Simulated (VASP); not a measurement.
# RbZnPS4: results and run times by method

The system is a crystal of composition RbZnPS4. A run at the r²SCAN level (7 atoms, 6×6×6 k mesh) needed 12 min in VASP, with 1 MPI rank on an Intel Xeon 6975P-C (Granite Rapids).

Cell: 7 atoms, space group I-4, edges of 6.803, 6.803 and 6.420 Å, angles of 58°, 58° and 90°, 28.11 Å³ per atom. Single point with forces and stress, computed with VASP 6.6.1. Settings: plane waves to 520 eV with PAW (P, Rb_sv, S, Zn); a 6×6×6 k mesh; no spin polarisation. r²SCAN took 12 min with 1 MPI rank on an Intel Xeon 6975P-C (Granite Rapids). Result: gap 3.30 eV, pressure −0.2 GPa, largest force 0.091 eV/Å.

The time of r²SCAN includes a first step with PBE, which took 3.0 min.

Another cell: 7 atoms, space group I-4, edges of 6.420 Å, angles of 116°, 116° and 97.1°, 28.11 Å³ per atom. Single point with forces and stress, run with VASP 6.6.1. Settings: plane waves to 520 eV with PAW (P, Rb_sv, S, Zn); a 6×6×6 k mesh; no spin polarisation. PBE took 2.6 min with 1 MPI rank on an Intel Xeon 6975P-C (Granite Rapids). Result: gap 2.88 eV, pressure 1.2 GPa, largest force 0.125 eV/Å.

Each step of the r²SCAN run was launched with `mpirun -np 1 vasp_std > vasp.out`.

Times are wall-clock times, each measured once on a shared host, where other jobs can slow it. Gaps are read on the k mesh, which can miss the band edges. The results hold for the settings shown, and need not be converged.
